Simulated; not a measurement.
# Al4Te5: results and run times by method

Al4Te5 has 9 atoms, and is taken here with a charge of +1 and with spin multiplicity 2. A run at the PBE0-D4/def2-SVP level (202 basis functions) finished in 23 s, on 4 threads of an Arm Neoverse V2. Every run below took under a minute.

Neighbour distances: Al–Te 2.50 to 2.74 Å, Al–Al 2.59 to 2.80 Å. Single points, computed with an electronic-structure code. Settings: def2-SVP (202 functions); unrestricted; no search from other starts; core potential. Each run used 4 threads of an Arm Neoverse V2.

| Method | Energy (hartree) | Wall time | Notes |
| --- | --- | --- | --- |
| PBE-D4 | −2309.12146 | 11 s | started from an earlier run |
| BHLYP-D4 | −2309.38864 | 23 s | started from an earlier run |
| PBE0-D4 | −2309.29228 | 23 s |  |

No ratio to PBE-D4 is drawn for BHLYP-D4 or PBE0-D4, because of different settings or a start from an earlier run.

The PBE0-D4 run was launched with `dft run in.yaml --threads 4 --pin off --events-out ev --progress --plain --max-ram 6963MiB`.

Times are wall-clock times, each measured once on a shared host, where other jobs can slow it. The program was a development build of December 2026, and later builds may differ in speed. Results belong to these settings; their convergence is not shown here.
